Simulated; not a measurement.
MgAl32P32: results and run times by method

The system is a supercell of composition MgAl32P32 with a charge of +2 per cell. A run at the HSE06 level (65 atoms, 1×1×1 shifted k mesh) needed 11 s, on one NVIDIA GB200 GPU and 8 threads of an Arm Neoverse V2. Every run below took under a minute.

Cell: 65 atoms, edges of 10.940 Å, angles of 90°, 20.14 Å³ per atom. Single points with forces, populations and analysis of states, computed with an electronic-structure code. Settings: a 1×1×1 shifted k mesh; no spin polarisation; symmetry off. Hardware for each run: one NVIDIA GB200 GPU and 8 threads of an Arm Neoverse V2.

Method  Basis        Gap (eV)  Largest force (eV/Å)  Wall time
r²SCAN  PAW, 500 eV  2.34      0.145                 4.2 s
HSE06   PAW, 420 eV  2.73      0.124                 11 s

No ratio is drawn from the two times, since the runs differ in settings.

The HSE06 run was launched with:
    dft run in.yaml --threads 8 --pin off --max-ram 118750MiB --runs-dir r --events-out ev --progress --plain --backend cuda --devices 0, --max-vram 170GiB

Times are wall-clock times, each measured once on a shared host, where other jobs can slow it. Other jobs may have used the GPU too. The program was a development build of December 2026, and later builds may differ in speed. Gaps lie between the cell's highest filled and lowest empty level on the k mesh. The results hold for the settings shown, and need not be converged.
